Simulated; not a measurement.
# The cost of calculations on C12H5F17

C12H5F17 has 34 atoms, and is taken here with a charge of +1 and with spin multiplicity 2. A run at the PBE0-D4/def2-TZVP level (929 basis functions) took 15 s, on one NVIDIA H100 GPU and 2 threads of an AMD EPYC 7R13 (Zen 3). Every run below took under a minute.

Neighbour distances: C–F 1.34 to 1.37 Å, C–C 1.22 to 1.58 Å, C–H 1.08 to 1.11 Å. Single points, run with an electronic-structure code. Settings: def2-TZVP (929 functions); unrestricted; no search from other starts; density fitting. Each one ran with one NVIDIA H100 GPU and 2 threads of an AMD EPYC 7R13 (Zen 3).
- LDA (started from an earlier run): 14 s; energy −2143.27988 hartree
- PBE-D4 (started from an earlier run): 15 s; energy −2155.99857 hartree
- PBE0-D4: 15 s; energy −2155.96948 hartree

No ratio to PBE-D4 is drawn for PBE0-D4, since the runs differ in settings.

The PBE0-D4 run was launched with `dft run in.yaml --threads 2 --pin off --events-out ev --progress --plain --max-ram 31744MiB --backend cuda --devices 0, --max-vram 18GiB`.

Each time is the wall time of a single run on a host shared with other jobs, which makes it rough. Other jobs may have used the GPU too. The program was a development build of December 2026, and later builds may differ in speed. The results hold for the settings shown, and need not be converged.
